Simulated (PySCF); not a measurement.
The cost of calculations on C3H9FSi2

C3H9FSi2 (SMILES FC1CC[SiH2][SiH2]1) has 15 atoms, and is taken here as neutral and with spin multiplicity 1. An NMR calculation at the PBE0/6-31G* level (110 basis functions) finished in 8.9 s in PySCF, on 1 thread of an Arm Neoverse V2. Every run below took under a minute.

Neighbour distances include: Si–Si 2.31 Å, Si–C 1.92 to 1.94 Å, C–F 1.40 Å, C–C 1.53 Å. NMR calculations, run with PySCF 2.14.0 (with in-house routines). Settings: density fitting. Each run used 1 thread of an Arm Neoverse V2.

Method  Basis                     Mean C shielding (ppm)  Mean H shielding (ppm)  HOMO–LUMO gap (eV)  Wall time  Notes
B97-D   6-311G** (178 functions)  136.8                   28.98                   5.75                31 s       also field gradients and fields on a grid
PBE0    6-31G* (110 functions)    151.9                   29.22                   7.82                8.9 s

No cost ratio is given, since the runs differ in settings.

Times are wall-clock times, each measured once on a host shared with other jobs, which makes it rough. The results hold for the settings shown, and need not be converged.
